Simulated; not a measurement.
# SnNH3Cl2 at 11 levels of theory: results, times and hardware

SnNH3Cl2 (SMILES [NH2][SnH]([Cl])[Cl]) has 7 atoms, and is taken here as neutral and with spin multiplicity 1. A run at the CCSD(T)/def2-TZVPP level (207 basis functions) took 2.4 min, on 4 threads of an Arm Neoverse N1. Every run below took under five minutes.

Neighbour distances: Sn–Cl 2.31 Å, Sn–N 2.00 Å, Sn–H 1.70 Å, N–H 1.01 Å. Single points, run with an electronic-structure code. Settings: core potential. Each run used 4 threads of an Arm Neoverse N1.

| Method | Basis | Energy (hartree) | Correlation energy (hartree) | HOMO–LUMO gap (eV) | Dipole (D) | Wall time | Notes |
| --- | --- | --- | --- | --- | --- | --- | --- |
| LDA | def2-TZVPP (207 functions) | −1187.62914 | – | 4.24 | – | 2.2 s |  |
| BLYP-D4 | def2-TZVPP (207 functions) | −1191.33688 | – | 4.25 | – | 2.7 s |  |
| B97M-V | def2-TZVPP (207 functions) | −1191.16415 | – | 5.05 | – | 12 s |  |
| r²SCAN-D4 | def2-TZVPP (207 functions) | −1191.39889 | – | 4.93 | 3.53 | 6.5 s | also forces |
| HSE06-D4 | def2-TZVPP (207 functions) | −1191.03087 | – | 5.98 | – | 4.6 s |  |
| PBE0-D4 | def2-TZVPP (207 functions) | −1191.05103 | – | 6.76 | – | 4.0 s |  |
| ωB97X-V | def2-TZVPP (207 functions) | −1191.23513 | – | 11.38 | – | 11 s |  |
| PBE-QIDH | def2-TZVPP (207 functions) | −1190.67786 | – | – | – | 7.0 s | 15 frozen orbitals |
| MP2 | def2-QZVPP (369 functions) | −1189.91339 | −1.18275 | – | – | 18 s | 15 frozen orbitals |
| RPA@PBE | def2-TZVPP (207 functions) | −1190.05796 | −1.41636 | – | – | 6.5 s | 15 frozen orbitals |
| CCSD(T) | def2-TZVPP (207 functions) | −1189.68284 | −0.98349 | – | – | 2.4 min | 15 frozen orbitals |

With matching settings and hardware, PBE-QIDH/def2-TZVPP took about 3.2 times as long as LDA/def2-TZVPP, RPA@PBE/def2-TZVPP about 3.0 times and CCSD(T)/def2-TZVPP about 66 times. No ratio to LDA/def2-TZVPP is drawn for r²SCAN-D4/def2-TZVPP or MP2/def2-QZVPP, since the runs differ in settings.

The CCSD(T)/def2-TZVPP run was launched with `dft run in.yaml --threads 4 --pin off --events-out ev --progress --plain --max-ram 10444MiB`.

Each time is the wall time of a single run on a shared host, where other jobs can slow it. The times of the program are those of a development build of December 2026. Unless noted, its times include a search for a lower state from other starts. The results hold for the settings shown, and need not be converged.
